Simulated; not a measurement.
# How long does PBE0 take for Al7P7?

Al7P7 has 14 atoms, and is taken here as neutral and with spin multiplicity 3, which need not be its ground state. A run at the PBE0-D4/def2-SVP level (252 basis functions) finished in 56 s, on 4 threads of an Arm Neoverse V1. Every run below took under a minute.

Neighbour distances: P–P 2.30 Å, Al–P 2.23 to 2.82 Å, Al–Al 2.55 to 2.99 Å. Single points, run with an electronic-structure code. Settings: def2-SVP (252 functions); unrestricted; no search from other starts. Each run used 4 threads of an Arm Neoverse V1.

| Method | Energy (hartree) | Wall time | Notes |
| --- | --- | --- | --- |
| PBE-D4 | −4083.62530 | 30 s | started from an earlier run |
| PBE0-D4 | −4083.96639 | 56 s |  |

No cost ratio is given, since the runs differ in settings.

The PBE0-D4 run was launched with `dft run in.yaml --threads 4 --pin off --events-out ev --progress --plain --max-ram 6963MiB`.

Each time is the wall time of a single run on a shared host, where other jobs can slow it. The program was a development build of December 2026, and later builds may differ in speed. Results belong to these settings; their convergence is not shown here.
